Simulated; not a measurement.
The cost of calculations on AlPNH4F

AlPNH4F (SMILES N=[PH+][AlH2-][F]) has 8 atoms, and is taken here as neutral and with spin multiplicity 1. A run at the r²SCAN-D4/def2-SVP level (84 basis functions) needed 1.4 s, on 2 threads of an Arm Neoverse V2. Every run below took under ten seconds.

Neighbour distances include: Al–P 2.50 Å, Al–F 1.65 Å, P–N 1.54 Å, P–H 1.41 Å. Single points, run with an electronic-structure code. Each run used 2 threads of an Arm Neoverse V2.

Method     Basis                    Energy (hartree)  Wall time  Notes
r²SCAN-D4  def2-SVP (84 functions)  −740.35937        1.4 s      no search from other starts
HF         STO-3G (32 functions)    −729.97076        0.10 s

No cost ratio is given, since the runs differ in settings.

The r²SCAN-D4/def2-SVP run was launched with:
    dft run input.yaml --threads 2 --pin off --max-ram 4350MiB --events-out events.jsonl --progress --plain --runs-dir runs

Times are wall-clock times, each measured once on a host shared with other jobs, which makes it rough. The program was a development build of December 2026, and later builds may differ in speed. Unless noted, its times include a search for a lower state from other starts. Results belong to these settings; their convergence is not shown here.
